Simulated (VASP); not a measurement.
# Timings for In5GaP6: PBEsol and HSE06

The system is an interface cell of composition In5GaP6. A run at the HSE06 level (12 atoms, 4×3×1 k mesh) took 34 min in VASP, with 1 MPI rank on an Intel Xeon.

Cell: 12 atoms, edges of 4.156, 5.878 and 12.222 Å, angles of 90°. Single points with forces and stress, run with VASP 6.6.1. Settings: plane waves to 400 eV with PAW (Ga_d, In_d, P); no spin polarisation. Each one ran with 1 MPI rank on an Intel Xeon.
- PBEsol (6×4×2 mesh): 5.1 min; gap 0.50 eV, largest force 0.005 eV/Å
- HSE06 (4×3×1 mesh; PRECFOCK = Fast): 34 min; gap 1.42 eV, largest force 0.055 eV/Å

No ratio is drawn from the two times, since the runs differ in settings. The time of HSE06 includes a first step with PBE, which took 75 s.

Each step of the HSE06 run was launched with `mpirun -np 1 vasp_std > vasp.out`.

Times are wall-clock times, each measured once on a shared host, where other jobs can slow it. Gaps lie between the cell's highest filled and lowest empty level on the k mesh. Results belong to these settings; their convergence is not shown here.
